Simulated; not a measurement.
# Timings for B6P4Cl6: PBE and PBE0

B6P4Cl6 has 16 atoms, and is taken here as neutral and with spin multiplicity 3, which need not be its ground state. A run at the PBE0-D4/def2-SVP level (264 basis functions) took 1.7 min, on 4 threads of an Arm Neoverse V1.

Neighbour distances: B–Cl 1.76 to 1.77 Å, B–P 1.93 to 1.97 Å. Single points, computed with an electronic-structure code. Settings: def2-SVP (264 functions); unrestricted; no search from other starts. Each run used 4 threads of an Arm Neoverse V1.
- PBE-D4 (started from an earlier run): 33 s; energy −4272.63849 hartree
- PBE0-D4: 1.7 min; energy −4272.98375 hartree

No cost ratio is given, since the runs differ in settings.

The PBE0-D4 run was launched with `dft run in.yaml --threads 4 --pin off --events-out ev --progress --plain --max-ram 6963MiB`.

Each time is the wall time of a single run on a shared host, where other jobs can slow it. The times of the program are those of a development build of December 2026. The results hold for the settings shown, and need not be converged.
